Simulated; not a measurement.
# How long does CCSD(T) take for Si2H6OF4?

Si2H6OF4 has 13 atoms, and is taken here as neutral and with spin multiplicity 1. A run at the CCSD(T)/def2-TZVPP level (323 basis functions) took 15 s, on one NVIDIA H100 GPU and 4 threads of an AMD EPYC 7R13 (Zen 3).

Neighbour distances: Si–Si 2.51 Å, Si–F 1.59 to 1.71 Å, Si–H 1.48 to 1.49 Å, O–H 0.97 to 1.16 Å. No bond of normal length joins Si2H3F4 and H3O, which come within 1.67 Å. The geometry comes from a search for a transition state. Single points, run with an electronic-structure code.

| Method | Basis | Energy (hartree) | Correlation energy (hartree) | HOMO–LUMO gap (eV) | Wall time | Hardware | Notes |
| --- | --- | --- | --- | --- | --- | --- | --- |
| LDA | def2-TZVPP (323 functions) | −1052.19517 | – | – | 17 s | 1 × NVIDIA H100 + 4 threads, AMD EPYC 7R13 (Zen 3) |  |
| PBE-D4 | def2-TZVPP (323 functions) | −1056.84768 | – | – | 13 s | 1 × NVIDIA H100 + 4 threads, AMD EPYC 7R13 (Zen 3) |  |
| B97M-V | def2-TZVPP (323 functions) | −1057.28333 | – | – | 20 s | 1 × NVIDIA H100 + 4 threads, AMD EPYC 7R13 (Zen 3) |  |
| r²SCAN-D4 | def2-TZVPP (323 functions) | −1057.35809 | – | – | 8.5 s | 1 × NVIDIA H100 + 4 threads, AMD EPYC 7R13 (Zen 3) |  |
| HF | STO-3G (49 functions) | −1040.55479 | – | – | 0.25 s | 4 threads, AMD EPYC 7R13 (Zen 3) |  |
| B3LYP-D4 | def2-TZVPP (323 functions) | −1057.65763 | – | – | 10 s | 1 × NVIDIA H100 + 4 threads, AMD EPYC 7R13 (Zen 3) |  |
| PBE0-D4 | def2-TZVPP (323 functions) | −1056.89860 | – | 6.76 | 11 s | 1 × NVIDIA H100 + 4 threads, AMD EPYC 7R13 (Zen 3) |  |
| ωB97M-V | def2-TZVPP (323 functions) | −1057.42833 | – | – | 7.0 s | 1 × NVIDIA H100 + 4 threads, AMD EPYC 7R13 (Zen 3) |  |
| B2PLYP | def2-TZVPP (323 functions) | −1057.09586 | – | – | 6.5 s | 1 × NVIDIA H100 + 4 threads, AMD EPYC 7R13 (Zen 3) | 15 frozen orbitals |
| MP2 | def2-QZVPP (605 functions) | −1056.08996 | −1.69679 | – | 12 s | 1 × NVIDIA H100 + 4 threads, AMD EPYC 7R13 (Zen 3) | 15 frozen orbitals |
| RPA@PBE | def2-TZVPP (323 functions) | −1056.65186 | −2.40632 | – | 6.0 s | 1 × NVIDIA H100 + 4 threads, AMD EPYC 7R13 (Zen 3) | 15 frozen orbitals |
| CCSD(T) | def2-TZVPP (323 functions) | −1055.98566 | −1.63395 | – | 15 s | 1 × NVIDIA H100 + 4 threads, AMD EPYC 7R13 (Zen 3) | 15 frozen orbitals |

No ratio to PBE-D4/def2-TZVPP is drawn for the higher levels, because of different settings or a GPU on a shared host.

The CCSD(T)/def2-TZVPP run was launched with `dft run in.yaml --threads 4 --pin off --events-out ev --progress --plain --max-ram 66560MiB --backend cuda --devices 0, --max-vram 37GiB`.

Each time is the wall time of a single run on a shared host, where other jobs can slow it. Other jobs may have used the GPU too. The program was a development build of December 2026, and later builds may differ in speed. Unless noted, its times include a search for a lower state from other starts. The results hold for the settings shown, and need not be converged.
